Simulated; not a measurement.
# How long does CCSD(T) take for BGeH4Br?

BGeH4Br (SMILES [BH2][GeH2][Br]) has 7 atoms, and is taken here as neutral and with spin multiplicity 1. A run at the CCSD(T)/def2-TZVPP level (183 basis functions) needed 1.7 min, on 2 threads of an Arm Neoverse V1. Every run below took under five minutes.

Neighbour distances: Ge–Br 2.32 Å, B–Ge 2.05 Å, Ge–H 1.54 Å, B–H 1.19 Å. Single points, run with an electronic-structure code. Each one ran with 2 threads of an Arm Neoverse V1.

| Method | Basis | Energy (hartree) | Correlation energy (hartree) | HOMO–LUMO gap (eV) | Dipole (D) | Wall time | Notes |
| --- | --- | --- | --- | --- | --- | --- | --- |
| LDA | def2-TZVPP (183 functions) | −4671.37173 | – | 2.64 | – | 1.4 s |  |
| BLYP-D4 | def2-TZVPP (183 functions) | −4678.48818 | – | 2.80 | – | 2.7 s |  |
| B97M-V | def2-TZVPP (183 functions) | −4677.58266 | – | 3.45 | – | 14 s |  |
| r²SCAN-D4 | def2-TZVPP (183 functions) | −4678.37710 | – | 3.45 | 2.38 | 6.0 s | also forces |
| BHLYP-D4 | def2-TZVPP (183 functions) | −4678.38943 | – | 7.19 | – | 4.1 s |  |
| HSE06-D4 | def2-TZVPP (183 functions) | −4677.82702 | – | 4.26 | – | 4.2 s |  |
| PBE0-D4 | def2-TZVPP (183 functions) | −4677.82473 | – | 5.04 | – | 3.7 s |  |
| PBE-QIDH | def2-TZVPP (183 functions) | −4677.18152 | – | – | – | 7.0 s | 19 frozen orbitals |
| MP2 | def2-QZVPP (355 functions) | −4676.12898 | −1.21880 | – | – | 25 s | 19 frozen orbitals |
| RPA@PBE | def2-TZVPP (183 functions) | −4675.78945 | −1.02437 | – | – | 5.5 s | 19 frozen orbitals |
| CCSD(T) | def2-TZVPP (183 functions) | −4675.50087 | −0.68316 | – | – | 1.7 min | 19 frozen orbitals |

With matching settings and hardware, PBE-QIDH/def2-TZVPP took about 4.8 times as long as LDA/def2-TZVPP, RPA@PBE/def2-TZVPP about 3.8 times and CCSD(T)/def2-TZVPP about 70 times. No ratio to LDA/def2-TZVPP is drawn for r²SCAN-D4/def2-TZVPP or MP2/def2-QZVPP, since the runs differ in settings.

The CCSD(T)/def2-TZVPP run was launched with `dft run in.yaml --threads 2 --pin off --events-out ev --progress --plain --max-ram 4352MiB`.

Times are wall-clock times, each measured once on a host shared with other jobs, which makes it rough. The times of the program are those of a development build of December 2026. Unless noted, its times include a search for a lower state from other starts. Results belong to these settings; their convergence is not shown here.
